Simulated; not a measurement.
# HTeSO: results and run times by method

HTeSO has 4 atoms, and is taken here with a charge of +1 and with spin multiplicity 1. A run at the CCSD(T)/def2-TZVPP level (137 basis functions) finished in 27 s, on 2 threads of an Arm Neoverse V1.

Neighbour distances: Te–S 2.32 Å, Te–O 1.76 Å, S–H 1.35 Å. Single points, computed with an electronic-structure code. Settings: def2-TZVPP (137 functions); core potential. Each run used 2 threads of an Arm Neoverse V1.

| Method | Energy (hartree) | Correlation energy (hartree) | HOMO–LUMO gap (eV) | Wall time | Notes |
| --- | --- | --- | --- | --- | --- |
| PBE-D4 | −741.51921 | – | – | 1.2 s |  |
| r²SCAN-D4 | −741.79711 | – | – | 3.1 s |  |
| B3LYP-D4 | −741.85837 | – | – | 1.9 s |  |
| PBE0-D4 | −741.53972 | – | 4.00 | 2.0 s |  |
| ωB97M-V | −741.66836 | – | – | 6.5 s |  |
| CCSD(T) | −740.56970 | −0.90751 | – | 27 s | 10 frozen orbitals |

With matching settings and hardware, r²SCAN-D4 took about 2.5 times as long as PBE-D4, ωB97M-V about 5.2 times and CCSD(T) about 22 times.

The CCSD(T) run was launched with `dft run in.yaml --threads 2 --pin off --events-out ev --progress --plain --max-ram 4352MiB`.

Times are wall-clock times, each measured once on a shared host, where other jobs can slow it. The times of the program are those of a development build of December 2026. Unless noted, its times include a search for a lower state from other starts. Results belong to these settings; their convergence is not shown here.
